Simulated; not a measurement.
# GeSi2H5Cl at 2 levels of theory: results, times and hardware

GeSi2H5Cl (SMILES [SiH3][SiH](Cl)[GeH]) has 9 atoms, and is taken here as neutral and with spin multiplicity 1. A run at the r²SCAN-D4/def2-SVP level (111 basis functions) needed 2.3 s, on 2 threads of an Arm Neoverse V2. Every run below took under ten seconds.

Neighbour distances include: Ge–Si 2.42 Å, Si–Cl 2.09 Å, Si–Si 2.34 Å, Ge–H 1.62 Å. Single points, run with an electronic-structure code. Hardware for each run: 2 threads of an Arm Neoverse V2.

| Method | Basis | Energy (hartree) | HOMO–LUMO gap (eV) | Wall time | Notes |
| --- | --- | --- | --- | --- | --- |
| r²SCAN-D4 | def2-SVP (111 functions) | −3118.51354 | 1.84 | 2.3 s | no search from other starts |
| HF | STO-3G (50 functions) | −3080.46429 | – | 0.30 s |  |

No cost ratio is given, since the runs differ in settings.

The r²SCAN-D4/def2-SVP run was launched with `dft run input.yaml --threads 2 --pin off --max-ram 4350MiB --events-out events.jsonl --progress --plain --runs-dir runs`.

Each time is the wall time of a single run on a shared host, where other jobs can slow it. The times of the program are those of a development build of December 2026. Unless noted, its times include a search for a lower state from other starts. Results belong to these settings; their convergence is not shown here.
